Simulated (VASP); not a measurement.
# How long does HSE06 take for AcIn?

The system is a crystal of composition AcIn. A run at the HSE06 level (2 atoms, 6×6×6 k mesh) finished in 61 min in VASP, with 1 MPI rank on an Intel Xeon Platinum 8488C (Sapphire Rapids).

Cell: 2 atoms, space group Pm-3m, edges of 4.112 Å, angles of 90°, 34.75 Å³ per atom. Single points, run with VASP 6.6.1. Settings: no spin polarisation.
- PBE (plane waves to 500 eV with PAW (Ac, In_d); 8×8×8 mesh; also fields on a grid): 22 s with 1 MPI rank on an Intel Xeon; no gap, pressure 0.0 GPa
- r²SCAN (plane waves to 800 eV with PAW (Ac, In_d); 8×8×8 mesh): 4.5 min with 1 MPI rank on an AMD EPYC (Zen 5); no gap, pressure −0.2 GPa
- HSE06 (plane waves to 400 eV with PAW (Ac, In_d); 6×6×6 mesh): 61 min with 1 MPI rank on an Intel Xeon Platinum 8488C (Sapphire Rapids); no gap, pressure −0.2 GPa

No ratio to PBE is drawn for r²SCAN or HSE06, since the runs differ in hardware and settings. The times of r²SCAN and HSE06 include a first step with PBE, which took 37 s and 9.3 s.

Each step of the HSE06 run was launched with `mpirun -np 1 vasp_std > vasp.out`.

Each time is the wall time of a single run on a shared host, where other jobs can slow it. Results belong to these settings; their convergence is not shown here.
